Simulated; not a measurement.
The cost of calculations on C5H7F3

C5H7F3 (SMILES FC(F)CC1CC1F) has 15 atoms, and is taken here as neutral and with spin multiplicity 1. A run at the r²SCAN-D4/def2-SVP level (147 basis functions) took 2.1 s, on 4 threads of an Arm Neoverse V1. Every run below took under ten seconds.

Neighbour distances: C–F 1.36 Å, C–C 1.49 to 1.52 Å, C–H 1.08 to 1.10 Å. Single points, computed with an electronic-structure code. Each one ran with 4 threads of an Arm Neoverse V1.

Method     Basis                     Energy (hartree)  Wall time  Notes
r²SCAN-D4  def2-SVP (147 functions)  −493.62149        2.1 s      no search from other starts
HF         STO-3G (47 functions)     −485.18544        0.20 s

No cost ratio is given, since the runs differ in settings.

The r²SCAN-D4/def2-SVP run was launched with:
    dft run input.yaml --threads 4 --pin off --max-ram 7830MiB --events-out events.jsonl --progress --plain --runs-dir runs

Times are wall-clock times, each measured once on a host shared with other jobs, which makes it rough. The times of the program are those of a development build of December 2026. Unless noted, its times include a search for a lower state from other starts. Results belong to these settings; their convergence is not shown here.
